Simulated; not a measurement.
# How long does PBE0 take for Pt2Ni4?

Pt2Ni4 has 6 atoms, and is taken here as neutral and with spin multiplicity 1. A run at the PBE0-D4/def2-TZVP level (260 basis functions) took 61 s, on 4 threads of an Arm Neoverse V1, building on an earlier run. Every run below took under five minutes.

Neighbour distances: Pt–Pt 3.05 Å, Pt–Ni 2.29 to 2.34 Å, Ni–Ni 2.11 Å. Single points, computed with an electronic-structure code. Settings: def2-TZVP (260 functions); no search from other starts; core potential; started from an earlier run. Hardware for each run: 4 threads of an Arm Neoverse V1.

| Method | Energy (hartree) | HOMO–LUMO gap (eV) | Dipole (D) | Wall time | Notes |
| --- | --- | --- | --- | --- | --- |
| PBE-D4 | −6271.30813 | – | 2.04 | 38 s | also forces |
| r²SCAN-D4 | −6272.11420 | 0.03 | – | 88 s |  |
| PBE0-D4 | −6270.94993 | 1.75 | – | 61 s |  |

No ratio to PBE-D4 is drawn for r²SCAN-D4 or PBE0-D4, since the runs differ in settings.

The PBE0-D4 run was launched with `dft run in.yaml --threads 4 --pin off --events-out ev --progress --plain --max-ram 4787MiB`.

Times are wall-clock times, each measured once on a host shared with other jobs, which makes it rough. The program was a development build of December 2026, and later builds may differ in speed. Results belong to these settings; their convergence is not shown here.
